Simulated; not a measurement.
# C2H4BFN at 4 levels of theory: results, times and hardware

C2H4BFN (SMILES C=C=N[BH2-]F) has 9 atoms, and is taken here with a charge of −1 and with spin multiplicity 1. A run at the CCSD(T)/def2-SVPD level (135 basis functions) took 75 s, on 2 threads of an AMD EPYC (Zen 3). Every run below took under five minutes.

Neighbour distances include: B–F 1.44 Å, C–N 1.20 Å, C–C 1.35 Å, B–N 1.54 Å. Single points, computed with an electronic-structure code. Hardware for each run: 2 threads of an AMD EPYC (Zen 3).
- PBE0 (def2-TZVPD, 224 functions; also forces): 14 s; energy −257.95073 hartree, HOMO–LUMO gap 5.05 eV
- MP2 (def2-TZVPPD, 256 functions; 5 frozen orbitals): 22 s; energy −257.69039 hartree, correlation energy −0.90174 hartree
- CCSD(T) (def2-SVPD, 135 functions; 5 frozen orbitals): 75 s; energy −257.30673 hartree, correlation energy −0.80969 hartree

No ratio to PBE0/def2-TZVPD is drawn for MP2/def2-TZVPPD or CCSD(T)/def2-SVPD, since the runs differ in settings.

Another geometry was used too. Neighbour distances include: B–F 1.43 Å, C–N 1.19 Å, C–C 1.32 Å, B–N 1.52 Å. Single point, run with an electronic-structure code. Settings: def2-SVPD (135 functions); no search from other starts. r²SCAN-D4 took 4.8 s on 2 threads of an AMD EPYC (Zen 3). Result: energy −257.81732 hartree.

The CCSD(T)/def2-SVPD run was launched with `dft run input.yaml --threads 2 --pin off --max-ram 4350MiB --events-out events.jsonl --progress --plain --runs-dir runs`.

Each time is the wall time of a single run on a host shared with other jobs, which makes it rough. The times of the program are those of a development build of December 2026. Unless noted, its times include a search for a lower state from other starts. Results belong to these settings; their convergence is not shown here.
